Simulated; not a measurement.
# The cost of calculations on C2H6BClMg

C2H6BClMg has 11 atoms, and is taken here as neutral and with spin multiplicity 1. A run at the r²SCAN-D4/def2-SVP level (108 basis functions) needed 2.8 s, on 2 threads of an Arm Neoverse V1. Every run below took under ten seconds.

Neighbour distances include: Mg–Cl 2.14 Å, Mg–C 2.19 Å, Mg–B 2.24 Å, C–C 1.50 Å. Single points, computed with an electronic-structure code. Each one ran with 2 threads of an Arm Neoverse V1.

| Method | Basis | Energy (hartree) | Wall time | Notes |
| --- | --- | --- | --- | --- |
| r²SCAN-D4 | def2-SVP (108 functions) | −764.59236 | 2.8 s | no search from other starts |
| HF | STO-3G (39 functions) | −754.48809 | 0.18 s |  |

No cost ratio is given, since the runs differ in settings.

The r²SCAN-D4/def2-SVP run was launched with `dft run input.yaml --threads 2 --pin off --max-ram 4350MiB --events-out events.jsonl --progress --plain --runs-dir runs`.

Times are wall-clock times, each measured once on a shared host, where other jobs can slow it. The program was a development build of December 2026, and later builds may differ in speed. Unless noted, its times include a search for a lower state from other starts. Results belong to these settings; their convergence is not shown here.
